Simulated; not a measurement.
# What PBE and r²SCAN cost for Mo20C2

The system is a slab of composition Mo20C2. A run at the r²SCAN level (22 atoms, 5×5×1 k mesh) finished in 60 s, on 4 threads of an Intel Xeon 6975P-C (Granite Rapids). Every run below took under five minutes.

Cell: 22 atoms, edges of 6.300, 6.300 and 22.800 Å, angles of 90°. Single points with forces, run with an electronic-structure code. Settings: a 5×5×1 k mesh; no spin polarisation.

| Method | Basis | Gap (eV) | Largest force (eV/Å) | Wall time | Hardware |
| --- | --- | --- | --- | --- | --- |
| PBE | PAW, 420 eV | none | 1.887 | 31 s | 4 threads, Intel Xeon 6975P-C (Granite Rapids) |
| revPBE-D3(BJ) | PAW, 420 eV | none | 1.646 | 27 s | 4 threads, Intel Xeon 6975P-C (Granite Rapids) |
| r²SCAN | PAW, 500 eV | none | 2.063 | 60 s | 4 threads, Intel Xeon 6975P-C (Granite Rapids) |
| r²SCAN | PAW, 500 eV | none | 2.063 | 5.2 s | 1 × NVIDIA H100 + 2 threads, AMD EPYC 7R13 (Zen 3) |

No ratio to PBE is drawn for r²SCAN (CPU) or r²SCAN (GPU), since the runs differ in hardware or settings. The forces show that the atoms are well away from equilibrium.

The r²SCAN (CPU) run was launched with `dft run input.yaml --threads 4 --pin off --max-ram 8192MiB --backend cpu --events-out ev --progress --plain --runs-dir out`.

Each time is the wall time of a single run on a host shared with other jobs, which makes it rough. Other jobs may have used the GPU too. The program was a development build of December 2026, and later builds may differ in speed. The results hold for the settings shown, and need not be converged.
